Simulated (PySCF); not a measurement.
# The cost of calculations on C5H7O

C5H7O (SMILES CC1=CC[O+]=C1) has 13 atoms, and is taken here with a charge of +1 and with spin multiplicity 1. An NMR calculation at the PBE0/pcSseg-1 level (137 basis functions) needed 16 s in PySCF, on 1 thread of an Arm Neoverse N1. Every run below took under a minute.

Neighbour distances: C–O 1.28 to 1.43 Å, C–C 1.37 to 1.49 Å, C–H 1.09 to 1.11 Å. NMR calculation, run with PySCF 2.14.0 (with in-house routines). Settings: pcSseg-1 (137 functions); density fitting. PBE0 took 16 s on 1 thread of an Arm Neoverse N1. Result: mean C shielding 51.8 ppm, mean H shielding 25.53 ppm, HOMO–LUMO gap 5.48 eV.

The geometry is the same as above. Single point, run with PySCF 2.14.0 (with in-house routines). Settings: def2-TZVP (228 functions); density fitting. ωB97X-D3(BJ) took 20 s on 1 thread of an Arm Neoverse N1. Result: energy −269.88401 hartree, HOMO–LUMO gap 9.97 eV.

Each time is the wall time of a single run on a host shared with other jobs, which makes it rough. Results belong to these settings; their convergence is not shown here.
